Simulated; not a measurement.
# Timings for C3H9GaO: r²SCAN and PBE0

C3H9GaO (SMILES C[CH2][Ga]([CH3])[OH]) has 14 atoms, and is taken here as neutral and with spin multiplicity 3, which need not be its ground state. A run at the PBE0/def2-SVPD level (193 basis functions) finished in 17 s, on 2 threads of an Intel Xeon 6975P-C (Granite Rapids). Every run below took under a minute.

Neighbour distances include: Ga–O 1.81 Å, Ga–C 1.97 to 1.99 Å, C–C 1.53 Å, O–H 0.97 Å. Single point, computed with an electronic-structure code. Settings: def2-SVPD (193 functions); unrestricted. PBE0 took 17 s on 2 threads of an Intel Xeon 6975P-C (Granite Rapids). Result: energy −2118.79872 hartree.

Another geometry was used too. Neighbour distances include: Ga–O 1.73 Å, Ga–C 2.04 to 2.08 Å, C–C 1.53 Å, O–H 0.95 Å. Single point, computed with an electronic-structure code. Settings: def2-SVP (133 functions); unrestricted; no search from other starts. r²SCAN-D4 took 3.0 s on 2 threads of an Intel Xeon 6975P-C (Granite Rapids). Result: energy −2119.14792 hartree.

The PBE0/def2-SVPD run was launched with `dft run input.yaml --threads 2 --pin off --max-ram 4350MiB --events-out events.jsonl --progress --plain --runs-dir runs`.

Times are wall-clock times, each measured once on a shared host, where other jobs can slow it. The times of the program are those of a development build of December 2026. Unless noted, its times include a search for a lower state from other starts. The results hold for the settings shown, and need not be converged.
